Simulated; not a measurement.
# What r²SCAN and CCSD(T) cost for C4H2FN3

C4H2FN3 (SMILES N#Cc1cnc(F)[nH]1) has 10 atoms, and is taken here as neutral and with spin multiplicity 1. A run at the CCSD(T)/def2-SVP level (122 basis functions) took 41 s, on 2 threads of an Intel Xeon at 2.5 GHz (Skylake/Cascade Lake). Every run below took under a minute.

Neighbour distances include: C–F 1.31 Å, C–N 1.16 to 1.40 Å, C–C 1.39 to 1.41 Å, N–H 1.01 Å. Single points, computed with an electronic-structure code. Each one ran with 2 threads of an Intel Xeon at 2.5 GHz (Skylake/Cascade Lake).
- MP2 (def2-TZVPP, 276 functions; 8 frozen orbitals): 25 s; energy −416.99589 hartree, correlation energy −1.43706 hartree
- CCSD(T) (def2-SVP, 122 functions; 8 frozen orbitals): 41 s; energy −416.30121 hartree, correlation energy −1.22725 hartree

No ratio is drawn from the two times, since the runs differ in settings.

Another geometry was used too. Neighbour distances include: C–F 1.32 Å, C–N 1.15 to 1.38 Å, C–C 1.38 to 1.40 Å, N–H 1.01 Å. Single point, computed with an electronic-structure code. Settings: def2-SVP (122 functions); no search from other starts. r²SCAN-D4 took 4.5 s on 2 threads of an Intel Xeon at 2.5 GHz (Skylake/Cascade Lake). Result: energy −417.17106 hartree, HOMO–LUMO gap 4.65 eV.

The CCSD(T)/def2-SVP run was launched with `dft run input.yaml --threads 2 --pin off --max-ram 5220MiB --events-out events.jsonl --progress --plain --runs-dir runs`.

Times are wall-clock times, each measured once on a host shared with other jobs, which makes it rough. The times of the program are those of a development build of December 2026. Unless noted, its times include a search for a lower state from other starts. Results belong to these settings; their convergence is not shown here.
